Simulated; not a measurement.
# What r²SCAN and CCSD(T) cost for C4H2ClF3N2

C4H2ClF3N2 (SMILES FC(F)(F)c1cnc(Cl)[nH]1) has 12 atoms, and is taken here as neutral and with spin multiplicity 1. A run at the CCSD(T)/def2-SVP level (154 basis functions) needed 3.2 min, on 2 threads of an Intel Xeon at 2.5 GHz (Skylake/Cascade Lake). Every run below took under five minutes.

Neighbour distances include: C–Cl 1.72 Å, C–F 1.35 to 1.36 Å, C–N 1.32 to 1.39 Å, C–C 1.39 to 1.49 Å. Single points, run with an electronic-structure code. Hardware for each run: 2 threads of an Intel Xeon at 2.5 GHz (Skylake/Cascade Lake).
- MP2 (def2-TZVPP, 349 functions; 14 frozen orbitals): 55 s; energy −1021.53780 hartree, correlation energy −1.95274 hartree
- CCSD(T) (def2-SVP, 154 functions; 14 frozen orbitals): 3.2 min; energy −1020.36192 hartree, correlation energy −1.60524 hartree

No cost ratio is given, since the runs differ in settings.

Another geometry was used too. Neighbour distances include: C–Cl 1.69 Å, C–F 1.34 Å, C–N 1.30 to 1.38 Å, C–C 1.37 to 1.49 Å. Single point, computed with an electronic-structure code. Settings: def2-SVP (154 functions); no search from other starts. r²SCAN-D4 took 7.5 s on 2 threads of an Intel Xeon at 2.5 GHz (Skylake/Cascade Lake). Result: energy −1022.00696 hartree, HOMO–LUMO gap 5.20 eV.

The CCSD(T)/def2-SVP run was launched with `dft run input.yaml --threads 2 --pin off --max-ram 5220MiB --events-out events.jsonl --progress --plain --runs-dir runs`.

Times are wall-clock times, each measured once on a shared host, where other jobs can slow it. The times of the program are those of a development build of December 2026. Unless noted, its times include a search for a lower state from other starts. Results belong to these settings; their convergence is not shown here.
